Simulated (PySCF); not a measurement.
# What TPSS and B3LYP cost for C5H4O2S

C5H4O2S (SMILES CC(=S)C#CC(=O)O) has 12 atoms, and is taken here as neutral and with spin multiplicity 1. A run at the B3LYP-D3(BJ)/ma-def2-SVP level (168 basis functions) took 23 s in PySCF, on 1 thread of an Intel Xeon at 2.5 GHz.

Neighbour distances include: C–S 1.63 Å, C–O 1.20 to 1.33 Å, C–C 1.22 to 1.50 Å, O–H 0.97 Å. Single points, computed with PySCF 2.14.0 (with in-house routines). Settings: density fitting. Each run used 1 thread of an Intel Xeon at 2.5 GHz.

| Method | Basis | Energy (hartree) | HOMO–LUMO gap (eV) | Dipole (D) | Wall time | Notes |
| --- | --- | --- | --- | --- | --- | --- |
| TPSS-D3(BJ) | cc-pVDZ (136 functions) | −741.63031 | 2.01 | 2.74 | 71 s | continuum solvent, 1,4-dioxane |
| B3LYP-D3(BJ) | ma-def2-SVP (168 functions) | −741.18445 | 3.37 | 2.36 | 23 s |  |

No ratio is drawn from the two times, since the runs differ in settings.

Times are wall-clock times, each measured once on a shared host, where other jobs can slow it. The results hold for the settings shown, and need not be converged.
